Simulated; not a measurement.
# The cost of calculations on AlH2SF3

AlH2SF3 has 7 atoms, and is taken here with a charge of −1 and with spin multiplicity 2. A run at the PBE0-D4/def2-TZVPD level (227 basis functions) needed 8.5 s, on 4 threads of an Arm Neoverse V1, building on an earlier run. Every run below took under a minute.

Neighbour distances: Al–S 2.50 Å, Al–F 1.67 to 1.68 Å, S–H 1.36 Å. Single points, computed with an electronic-structure code. Settings: def2-TZVPD (227 functions); unrestricted; no search from other starts; started from an earlier run. Each run used 4 threads of an Arm Neoverse V1.
- PBE-D4: 5.5 s; energy −941.18421 hartree
- r²SCAN-D4: 22 s; energy −941.59702 hartree
- PBE0-D4: 8.5 s; energy −941.23092 hartree

No ratio to PBE-D4 is drawn for r²SCAN-D4 or PBE0-D4, because of a start from an earlier run. The highest filled level lies above zero in at least one run, where the extra charge is then held only by the finite basis.

The PBE0-D4 run was launched with `dft run in.yaml --threads 4 --pin off --events-out ev --progress --plain --max-ram 3916MiB`.

Times are wall-clock times, each measured once on a shared host, where other jobs can slow it. The times of the program are those of a development build of December 2026. Results belong to these settings; their convergence is not shown here.
